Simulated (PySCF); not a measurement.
# C5H12Si: results and run times by method

C5H12Si (SMILES C=C[SiH2]CCC) has 18 atoms, and is taken here as neutral and with spin multiplicity 1. A TDDFT calculation at the PBE0/def2-SVPD level (220 basis functions) needed 36 s in PySCF, on 1 thread of an Intel Xeon Platinum 8259CL (Cascade Lake). Every run below took under a minute.

Neighbour distances: Si–C 1.88 to 1.90 Å, C–C 1.32 to 1.53 Å, Si–H 1.47 Å, C–H 1.08 to 1.09 Å. TDDFT calculations with polarisability, run with PySCF 2.14.0 (with in-house routines). Settings: density fitting. Each run used 1 thread of an Intel Xeon Platinum 8259CL (Cascade Lake).
- B3LYP (cc-pVDZ, 148 functions; 3 singlets): 19 s; lowest singlet excitation 6.63 eV, HOMO–LUMO gap 7.18 eV
- PBE0 (def2-SVPD, 220 functions; 6 singlets and 2 triplets): 36 s; lowest singlet excitation 6.56 eV, HOMO–LUMO gap 7.49 eV

No cost ratio is given, since the runs differ in settings.

Each time is the wall time of a single run on a host shared with other jobs, which makes it rough. The results hold for the settings shown, and need not be converged.
